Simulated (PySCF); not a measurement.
# C5H7Hg at 2 levels of theory: results, times and hardware

C5H7Hg has 13 atoms, and is taken here with a charge of −1 and with spin multiplicity 1. A run at the r²SCAN level (137 basis functions) needed 22 s in PySCF, on 4 threads of an AMD EPYC (Zen 3), building on an earlier run.

Neighbour distances: C–C 1.41 to 1.42 Å, Hg–H 1.66 to 1.69 Å, C–H 1.09 Å. No bond of normal length joins HgH2 and C5H5, which come within 2.83 Å. Single points with forces, run with PySCF 2.14.0. Settings: Hg def2-SVP with ECP60, C def2-SVP, H def2-SVP (137 functions); density fitting; started from an earlier run. Each one ran with 4 threads of an AMD EPYC (Zen 3).

| Method | Energy (hartree) | HOMO–LUMO gap (eV) | Wall time |
| --- | --- | --- | --- |
| PBE | −347.82518 | 3.17 | 16 s |
| r²SCAN | −348.00212 | 3.56 | 22 s |

No ratio is drawn from the two times, because of a start from an earlier run. The highest filled level lies above zero in at least one run, where the extra charge is then held only by the finite basis.

The r²SCAN run was launched with `OMP_NUM_THREADS=4 python run.py`.

Times are wall-clock times, each measured once on a host shared with other jobs, which makes it rough. The results hold for the settings shown, and need not be converged.
